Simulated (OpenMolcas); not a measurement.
# What PBE and B3LYP cost for NOF

NOF (SMILES O=NF) has 3 atoms, and is taken here as neutral and with spin multiplicity 3, which need not be its ground state. A run at the B3LYP/STO-3G level (15 basis functions) finished in 6.3 s in OpenMolcas, on 1 thread of an Arm Neoverse V1.

Neighbour distances: N–F 1.49 Å, N–O 1.14 Å. Single points, run with OpenMolcas 26.06. Settings: STO-3G (15 functions); unrestricted. Each run used 1 thread of an Arm Neoverse V1.

| Method | Energy (hartree) | Dipole (D) | Wall time |
| --- | --- | --- | --- |
| PBE | −226.19186 | 0.50 | 5.7 s |
| SVWN5 | −224.78064 | 0.50 | 4.2 s |
| r²SCAN | −226.35466 | 0.42 | 7.8 s |
| HF | −225.47196 | 0.47 | 1.9 s |
| B3LYP | −226.39566 | 0.41 | 6.3 s |
| M06-2X | −226.40884 | 0.37 | 7.5 s |
| PBE0 | −226.21959 | 0.39 | 5.4 s |

At the same numerical settings on the same kind of machine, r²SCAN took about 1.4 times as long as PBE, and PBE0 about as long.

The B3LYP run was launched with `pymolcas run.inp > run.log`.

Each time is the wall time of a single run on a shared host, where other jobs can slow it. Results belong to these settings; their convergence is not shown here.
